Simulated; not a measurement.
# The cost of calculations on C4H5FOSi

C4H5FOSi (SMILES O=C1C=CC[SiH]1F) has 12 atoms, and is taken here as neutral and with spin multiplicity 1. A run at the CCSD(T)/def2-SVP level (127 basis functions) needed 32 s, on 2 threads of an Intel Xeon at 2.7 GHz. Every run below took under a minute.

Neighbour distances include: Si–F 1.63 Å, Si–C 1.89 to 1.94 Å, C–O 1.22 Å, C–C 1.35 to 1.52 Å. Single points, run with an electronic-structure code. Hardware for each run: 2 threads of an Intel Xeon at 2.7 GHz.

| Method | Basis | Energy (hartree) | Correlation energy (hartree) | Wall time | Notes |
| --- | --- | --- | --- | --- | --- |
| MP2 | def2-TZVPP (298 functions) | −619.02563 | −1.22100 | 19 s | 11 frozen orbitals |
| CCSD(T) | def2-SVP (127 functions) | −618.35851 | −1.05369 | 32 s | 11 frozen orbitals |

No ratio is drawn from the two times, since the runs differ in settings.

Another geometry was used too. Neighbour distances include: Si–F 1.62 Å, Si–C 1.90 to 1.93 Å, C–O 1.21 Å, C–C 1.33 to 1.50 Å. Single point, run with an electronic-structure code. Settings: def2-SVP (127 functions); no search from other starts. r²SCAN-D4 took 3.3 s on 2 threads of an Intel Xeon at 2.7 GHz. Result: energy −619.48627 hartree.

The CCSD(T)/def2-SVP run was launched with `dft run input.yaml --threads 2 --pin off --max-ram 4350MiB --events-out events.jsonl --progress --plain --runs-dir runs`.

Times are wall-clock times, each measured once on a host shared with other jobs, which makes it rough. The times of the program are those of a development build of December 2026. Unless noted, its times include a search for a lower state from other starts. Results belong to these settings; their convergence is not shown here.
